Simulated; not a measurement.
# Timings for CH6ClNSi3: r²SCAN, CCSD(T) and more

CH6ClNSi3 (SMILES N#C[Si]([SiH3])([SiH3])Cl) has 12 atoms, and is taken here as neutral and with spin multiplicity 1. A run at the CCSD(T)/def2-SVP level (130 basis functions) needed 16 s, on 2 threads of an Intel Xeon Platinum 8375C (Ice Lake). Every run below took under a minute.

Neighbour distances include: Si–Cl 2.09 Å, Si–Si 2.36 Å, Si–C 1.87 Å, C–N 1.16 Å. Single points, run with an electronic-structure code. Each run used 2 threads of an Intel Xeon Platinum 8375C (Ice Lake).

| Method | Basis | Energy (hartree) | Correlation energy (hartree) | Wall time | Notes |
| --- | --- | --- | --- | --- | --- |
| MP2 | def2-TZVPP (314 functions) | −1423.12829 | −0.89002 | 13 s | 22 frozen orbitals |
| CCSD(T) | def2-SVP (130 functions) | −1422.45851 | −0.79884 | 16 s | 22 frozen orbitals |

No cost ratio is given, since the runs differ in settings.

Another geometry was used too. Neighbour distances include: Si–Cl 2.06 Å, Si–Si 2.34 Å, Si–C 1.88 Å, C–N 1.15 Å. Single point, computed with an electronic-structure code. Settings: def2-SVP (130 functions); no search from other starts. r²SCAN-D4 took 2.1 s on 2 threads of an Intel Xeon Platinum 8375C (Ice Lake). Result: energy −1424.51925 hartree, HOMO–LUMO gap 5.32 eV.

The CCSD(T)/def2-SVP run was launched with `dft run input.yaml --threads 2 --pin off --max-ram 5220MiB --events-out events.jsonl --progress --plain --runs-dir runs`.

Times are wall-clock times, each measured once on a host shared with other jobs, which makes it rough. The times of the program are those of a development build of December 2026. Unless noted, its times include a search for a lower state from other starts. Results belong to these settings; their convergence is not shown here.
